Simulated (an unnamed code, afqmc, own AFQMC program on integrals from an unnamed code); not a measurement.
# Timings for CHN: PBE, CCSDT(Q) and more

CHN has 3 atoms, and is taken here as neutral and with spin multiplicity 5, which need not be its ground state. A run at the CCSDT(Q)/cc-pVTZ level (74 basis functions) took 6.0 s in the unnamed code, on one NVIDIA H100 GPU and 2 threads of an AMD EPYC 7R13 (Zen 3).

Neighbour distances: C–N 1.28 Å, C–H 1.11 Å. Single points, computed with the unnamed code. Settings: unrestricted.

| Method | Basis | Energy (hartree) | Correlation energy (hartree) | Wall time | Hardware | Notes |
| --- | --- | --- | --- | --- | --- | --- |
| PBE | cc-pVTZ (74 functions) | −92.99472 | – | 0.67 s | 1 thread, AMD EPYC 7R13 (Zen 3) |  |
| r²SCAN | cc-pVTZ (74 functions) | −93.07311 | – | 1.6 s | 1 thread, AMD EPYC 7R13 (Zen 3) |  |
| HF | cc-pVTZ (74 functions) | −92.67257 | – | 0.25 s | 1 thread, AMD EPYC 7R13 (Zen 3) |  |
| B3LYP | cc-pVTZ (74 functions) | −93.11768 | – | 0.73 s | 1 thread, AMD EPYC 7R13 (Zen 3) |  |
| PBE0 | cc-pVTZ (74 functions) | −93.01143 | – | 0.73 s | 1 thread, AMD EPYC 7R13 (Zen 3) |  |
| ωB97M-V | cc-pVTZ (74 functions) | −93.07985 | – | 2.2 s | 1 thread, AMD EPYC 7R13 (Zen 3) |  |
| B2PLYP | cc-pVTZ (74 functions) | −93.04028 | – | 0.95 s | 1 thread, AMD EPYC 7R13 (Zen 3) | 2 frozen orbitals |
| RPA@PBE | cc-pVTZ (74 functions) | −93.08204 | −0.42947 | 0.95 s | 1 thread, AMD EPYC 7R13 (Zen 3) | 2 frozen orbitals |
| CCSD(T) | cc-pVTZ (74 functions) | −92.92964 | −0.25707 | 3.8 s | 1 thread, AMD EPYC 7R13 (Zen 3) | 2 frozen orbitals |
| CCSD(T) | def2-QZVPP (144 functions) | −92.95375 | −0.27314 | 5.5 s | 1 × NVIDIA H100 + 1 thread, AMD EPYC 7R13 (Zen 3) | 2 frozen orbitals |
| CCSDT(Q) | cc-pVTZ (74 functions) | −92.93074 | −0.25817 | 6.0 s | 1 × NVIDIA H100 + 2 threads, AMD EPYC 7R13 (Zen 3) | 2 frozen orbitals |

No ratio to PBE/cc-pVTZ is drawn for the higher levels, because of different hardware or settings or searches for a lower state. CCSDT(Q)/cc-pVTZ lies 1.10 millihartree below CCSD(T)/cc-pVTZ.

The geometry is the same as above. Single point, computed with afqmc (an in-house AFQMC program). Settings: cc-pVTZ (74 functions); unrestricted; 10 correlated electrons; integrals made beforehand. AFQMC/CISD (phaseless, with the CISD trial state; statistical error 0.14 millihartree) result: energy −92.93031 hartree.

The CCSDT(Q)/cc-pVTZ run was launched with `dft run in.yaml --threads 2 --pin off --events-out ev --progress --plain --max-ram 16896MiB --backend cuda --devices 0, --max-vram 18GiB`.

Each time is the wall time of a single run on a host shared with other jobs, which makes it rough. Other jobs may have used the GPU too. The times of the unnamed code are those of a development build of December 2026. Unless noted, its times include a search for a lower state from other starts. Results belong to these settings; their convergence is not shown here.
